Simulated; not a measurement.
# The cost of calculations on C3H3ClF2

C3H3ClF2 (SMILES FC(F)C=CCl) has 9 atoms, and is taken here as neutral and with spin multiplicity 3, which need not be its ground state. A run at the PBE0/def2-SVPD level (157 basis functions) finished in 5.4 s, on 2 threads of an Arm Neoverse V2. Every run below took under ten seconds.

Neighbour distances: C–Cl 1.73 Å, C–F 1.36 Å, C–C 1.33 to 1.49 Å, C–H 1.09 to 1.10 Å. Single point, run with an electronic-structure code. Settings: def2-SVPD (157 functions); unrestricted. PBE0 took 5.4 s on 2 threads of an Arm Neoverse V2. Result: energy −775.00257 hartree.

Another geometry was used too. Neighbour distances: C–Cl 1.71 Å, C–F 1.35 to 1.36 Å, C–C 1.32 to 1.50 Å, C–H 1.08 to 1.10 Å. Single point, computed with an electronic-structure code. Settings: def2-SVP (103 functions); unrestricted; no search from other starts. r²SCAN-D4 took 3.3 s on 2 threads of an Arm Neoverse V2. Result: energy −775.26790 hartree.

The PBE0/def2-SVPD run was launched with `dft run input.yaml --threads 2 --pin off --max-ram 4350MiB --events-out events.jsonl --progress --plain --runs-dir runs`.

Times are wall-clock times, each measured once on a host shared with other jobs, which makes it rough. The times of the program are those of a development build of December 2026. Unless noted, its times include a search for a lower state from other starts. The results hold for the settings shown, and need not be converged.
